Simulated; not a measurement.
What PBE and HSE06 cost for YBN2

The system is a crystal of composition YBN2. A run at the HSE06 level (4 atoms, 6×6×4 k mesh) finished in 62 s, on 4 threads of an Arm Neoverse N1. Every run below took under five minutes.

Cell: 4 atoms, space group P3m1, edges of 3.378, 3.378 and 5.299 Å, angles of 90°, 90° and 120°, 13.09 Å³ per atom. Single points with forces, stress and bands on a path, computed with an electronic-structure code. Settings: no spin polarisation. Each run used 4 threads of an Arm Neoverse N1.

Method  Basis        k mesh   Gap (eV)  Pressure (GPa)  Largest force (eV/Å)  Wall time
PBE     PAW, 420 eV  12×12×6  0.80      −6.7            0.203                 5.1 s
r²SCAN  PAW, 500 eV  12×12×6  1.01      −8.7            0.001                 12 s
HSE06   PAW, 420 eV  6×6×4    1.77      −10.6           0.188                 62 s

No ratio to PBE is drawn for r²SCAN or HSE06, since the runs differ in settings.

The HSE06 run was launched with:
    dft run input.yaml --threads 4 --pin off --max-ram 3686MiB --backend cpu --events-out ev --progress --plain --runs-dir out

Times are wall-clock times, each measured once on a host shared with other jobs, which makes it rough. The program was a development build of December 2026, and later builds may differ in speed. Gaps are read on the k mesh, which can miss the band edges. Results belong to these settings; their convergence is not shown here.
